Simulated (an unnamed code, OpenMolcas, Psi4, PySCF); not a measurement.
# The cost of calculations on CaI

CaI (SMILES [Ca][I]) has 2 atoms, and is taken here as neutral and with spin multiplicity 4, which need not be its ground state. A run at the full CI/STO-3G level (40 basis functions) took 7.2 s in the unnamed code, on 1 thread of an Arm Neoverse V1. Every run below took under ten minutes.

Neighbour distances: Ca–I 2.82 Å. Single points, run with the unnamed code. Settings: unrestricted. Hardware for each run: 1 thread of an Arm Neoverse V1.

| Method | Basis | Energy (hartree) | Correlation energy (hartree) | Wall time | Notes |
| --- | --- | --- | --- | --- | --- |
| BLYP | def2-TZVPP (86 functions) | −975.11120 | – | 1.9 min | core potential |
| SVWN5 | def2-TZVPP (86 functions) | −972.91329 | – | 41 s | core potential |
| HF | def2-TZVPP (86 functions) | −973.34458 | – | 11 s | core potential |
| B3LYP | def2-TZVPP (86 functions) | −975.27390 | – | 2.5 min | core potential |
| HSE06 | def2-TZVPP (86 functions) | −974.99116 | – | 2.5 min | core potential |
| PBE0 | def2-TZVPP (86 functions) | −975.00129 | – | 2.1 min | core potential |
| B2PLYP | def2-TZVPP (86 functions) | −974.84328 | – | 44 s | 9 frozen orbitals; core potential |
| MP2 | def2-TZVPP (86 functions) | −973.99579 | −0.65121 | 24 s | 9 frozen orbitals; core potential |
| RPA@PBE0 | def2-TZVPP (86 functions) | −974.15436 | −0.82544 | 2.6 min | 9 frozen orbitals; core potential |
| CCSD(T) | def2-TZVPP (86 functions) | −974.00245 | −0.65787 | 53 s | 9 frozen orbitals; core potential |
| full CI | STO-3G (40 functions) | −7520.56862 | – | 7.2 s | 23 frozen orbitals |

No ratio to BLYP/def2-TZVPP is drawn for the higher levels, because of different settings or searches for a lower state. MP2/def2-TZVPP gives 99 % of the correlation energy of CCSD(T)/def2-TZVPP.

The geometry is the same as above. Single points, run with Psi4 1.11. Settings: def2-TZVPP (86 functions); unrestricted; core potential. Each one ran with 1 thread of an Intel Xeon at 2.5 GHz (Skylake/Cascade Lake).

| Method | Energy (hartree) | Correlation energy (hartree) | Dipole (D) | Notes |
| --- | --- | --- | --- | --- |
| revPBE | −975.10215 | – | 1.33 | also forces |
| r²SCAN | −975.24086 | – | 1.55 | also forces |
| HF | −973.33949 | – | 4.76 | also forces |
| CAM-B3LYP | −975.18800 | – | 4.17 | also forces |
| B2PLYP | −974.83876 | – | – | 9 frozen orbitals; density fitting for correlation |
| MP2 | −973.99110 | −0.65161 | – | 9 frozen orbitals |
| MP3 | −973.97697 | −0.63748 | – | 9 frozen orbitals |
| CCSD | −973.98651 | −0.64701 | – | 9 frozen orbitals |

MP2 gives 101 % of the correlation energy of CCSD.

The geometry is the same as above. Single points, run with PySCF 2.14.0. Settings: def2-TZVPP (86 functions); unrestricted; core potential. Each run used 1 thread of an Intel Xeon Platinum 8488C (Sapphire Rapids).

| Method | Energy (hartree) | Correlation energy (hartree) | Dipole (D) | Notes |
| --- | --- | --- | --- | --- |
| PBE | −974.92722 | – | 1.15 |  |
| r²SCAN | −975.24089 | – | 1.55 |  |
| B3LYP | −975.24926 | – | 5.57 |  |
| B2PLYP | −974.84328 | – | – | 9 frozen orbitals |
| CCSD(T) | −973.99765 | −0.65816 | – | 9 frozen orbitals |

The geometry is the same as above. Single points, run with OpenMolcas 26.06. Settings: def2-TZVPP (86 functions); unrestricted; core potential. Hardware for each run: 1 thread of an Intel Xeon 6975P-C (Granite Rapids).

| Method | Energy (hartree) | Dipole (D) |
| --- | --- | --- |
| PBE | −974.92722 | 1.10 |
| r²SCAN | −975.24080 | 1.55 |
| HF | −973.34458 | 4.18 |
| B3LYP | −975.27364 | 2.02 |

The full CI/STO-3G run was launched with `dft run molecule.yaml --threads 1 --pin off --max-ram 3480MiB --events-out events.jsonl --progress --plain --runs-dir runs`.

Each time is the wall time of a single run on a host shared with other jobs, which makes it rough. The unnamed code was a development build of December 2026, and later builds may differ in speed. Unless noted, its times include a search for a lower state from other starts. The results hold for the settings shown, and need not be converged.
